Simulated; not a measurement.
What HF and r²SCAN cost for CBeKO2

CBeKO2 (SMILES O=[C+][O][Be][K]) has 5 atoms, and is taken here with a charge of +1 and with spin multiplicity 1. A run at the r²SCAN-D4/def2-SVP level (75 basis functions) finished in 2.6 s, on 1 thread of an Arm Neoverse V1. Every run below took under ten seconds.

Neighbour distances: K–Be 2.82 Å, C–O 1.13 to 1.16 Å, Be–O 1.57 Å. Single points, run with an electronic-structure code. Each one ran with 1 thread of an Arm Neoverse V1.

Method     Basis                    Energy (hartree)  Wall time  Notes
r²SCAN-D4  def2-SVP (75 functions)  −802.62958        2.6 s      no search from other starts
HF         STO-3G (33 functions)    −792.48534        0.20 s

No ratio is drawn from the two times, since the runs differ in settings.

The r²SCAN-D4/def2-SVP run was launched with:
    dft run input.yaml --threads 1 --pin off --max-ram 2610MiB --events-out events.jsonl --progress --plain --runs-dir runs

Times are wall-clock times, each measured once on a host shared with other jobs, which makes it rough. The program was a development build of December 2026, and later builds may differ in speed. Unless noted, its times include a search for a lower state from other starts. Results belong to these settings; their convergence is not shown here.
